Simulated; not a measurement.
The cost of calculations on C2CuN2

C2CuN2 has 5 atoms, and is taken here with a charge of −1 and with spin multiplicity 3, which need not be its ground state. A run at the PBE0-D4/def2-TZVPD level (196 basis functions) finished in 63 s, on 4 threads of an Arm Neoverse V2. Every run below took under five minutes.

Neighbour distances: Cu–C 1.86 Å, C–N 1.17 Å. Single points, computed with an electronic-structure code. Settings: def2-TZVPD (196 functions); unrestricted; no search from other starts. Each run used 4 threads of an Arm Neoverse V2.

Method     Energy (hartree)  Wall time  Notes
PBE-D4     −1825.80922       13 s       started from an earlier run
r²SCAN-D4  −1826.15259       67 s       started from an earlier run
PBE0-D4    −1825.79415       63 s

No ratio to PBE-D4 is drawn for r²SCAN-D4 or PBE0-D4, because of different settings or a start from an earlier run. The highest filled level lies above zero in at least one run, where the extra charge is then held only by the finite basis.

The PBE0-D4 run was launched with:
    dft run in.yaml --threads 4 --pin off --events-out ev --progress --plain --max-ram 3916MiB

Each time is the wall time of a single run on a host shared with other jobs, which makes it rough. The program was a development build of December 2026, and later builds may differ in speed. The results hold for the settings shown, and need not be converged.
